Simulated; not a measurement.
# What r²SCAN and CCSD(T) cost for C2H8Ge2

C2H8Ge2 (SMILES [CH3][GeH]([CH3])[GeH]) has 12 atoms, and is taken here as neutral and with spin multiplicity 1. A run at the CCSD(T)/def2-SVP level (132 basis functions) finished in 11 s, on 2 threads of an Intel Xeon 6975P-C (Granite Rapids). Every run below took under a minute.

Neighbour distances: Ge–Ge 2.49 Å, Ge–C 1.97 Å, Ge–H 1.55 to 1.60 Å, C–H 1.10 Å. Single points, computed with an electronic-structure code. Hardware for each run: 2 threads of an Intel Xeon 6975P-C (Granite Rapids).
- MP2 (def2-TZVPP, 270 functions; 20 frozen orbitals): 7.5 s; energy −4231.98525 hartree, correlation energy −0.85454 hartree
- CCSD(T) (def2-SVP, 132 functions; 20 frozen orbitals): 11 s; energy −4231.31737 hartree, correlation energy −0.80321 hartree

No cost ratio is given, since the runs differ in settings.

Another geometry was used too. Neighbour distances: Ge–Ge 2.49 Å, Ge–C 2.00 Å, Ge–H 1.54 to 1.61 Å, C–H 1.09 Å. Single point, computed with an electronic-structure code. Settings: def2-SVP (132 functions); no search from other starts. r²SCAN-D4 took 1.4 s on 2 threads of an Intel Xeon 6975P-C (Granite Rapids). Result: energy −4234.35486 hartree.

The CCSD(T)/def2-SVP run was launched with `dft run input.yaml --threads 2 --pin off --max-ram 4350MiB --events-out events.jsonl --progress --plain --runs-dir runs`.

Each time is the wall time of a single run on a shared host, where other jobs can slow it. The program was a development build of December 2026, and later builds may differ in speed. Unless noted, its times include a search for a lower state from other starts. The results hold for the settings shown, and need not be converged.
